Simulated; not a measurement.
# C3H6OZn at 2 levels of theory: results, times and hardware

C3H6OZn has 11 atoms, and is taken here as neutral and with spin multiplicity 1. A run at the r²SCAN-D4/def2-SVP level (117 basis functions) needed 2.6 s, on 2 threads of an Arm Neoverse V1. Every run below took under ten seconds.

Neighbour distances include: C–O 1.35 Å, C–C 1.33 to 1.50 Å, Zn–H 1.74 Å, O–H 1.02 Å. Single points, computed with an electronic-structure code. Each run used 2 threads of an Arm Neoverse V1.
- r²SCAN-D4 (def2-SVP, 117 functions; no search from other starts): 2.6 s; energy −1971.96941 hartree
- HF (STO-3G, 44 functions): 2.7 s; energy −1946.64345 hartree

No cost ratio is given, since the runs differ in settings.

The r²SCAN-D4/def2-SVP run was launched with `dft run input.yaml --threads 2 --pin off --max-ram 4350MiB --events-out events.jsonl --progress --plain --runs-dir runs`.

Times are wall-clock times, each measured once on a shared host, where other jobs can slow it. The program was a development build of December 2026, and later builds may differ in speed. Unless noted, its times include a search for a lower state from other starts. The results hold for the settings shown, and need not be converged.
